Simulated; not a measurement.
# What r²SCAN and CCSD(T) cost for C6H6S

C6H6S (SMILES C#CC(S)=CC=C) has 13 atoms, and is taken here as neutral and with spin multiplicity 1. A run at the CCSD(T)/def2-SVP level (132 basis functions) needed 44 s, on 2 threads of an Arm Neoverse V1. Every run below took under a minute.

Neighbour distances: C–S 1.78 Å, C–C 1.22 to 1.44 Å, S–H 1.35 Å, C–H 1.07 to 1.10 Å. Single points, computed with an electronic-structure code. Each one ran with 2 threads of an Arm Neoverse V1.

| Method | Basis | Energy (hartree) | Correlation energy (hartree) | Wall time | Notes |
| --- | --- | --- | --- | --- | --- |
| MP2 | def2-TZVPP (312 functions) | −629.33549 | −1.11880 | 17 s | 11 frozen orbitals |
| CCSD(T) | def2-SVP (132 functions) | −628.83244 | −1.01001 | 44 s | 11 frozen orbitals |

No cost ratio is given, since the runs differ in settings.

Another geometry was used too. Neighbour distances: C–S 1.78 Å, C–C 1.20 to 1.44 Å, S–H 1.33 Å, C–H 1.05 to 1.08 Å. Single point, run with an electronic-structure code. Settings: def2-SVP (132 functions); no search from other starts. r²SCAN-D4 took 4.2 s on 2 threads of an Arm Neoverse V1. Result: energy −629.86465 hartree, HOMO–LUMO gap 3.10 eV.

The CCSD(T)/def2-SVP run was launched with `dft run input.yaml --threads 2 --pin off --max-ram 5220MiB --events-out events.jsonl --progress --plain --runs-dir runs`.

Each time is the wall time of a single run on a host shared with other jobs, which makes it rough. The program was a development build of December 2026, and later builds may differ in speed. Unless noted, its times include a search for a lower state from other starts. Results belong to these settings; their convergence is not shown here.
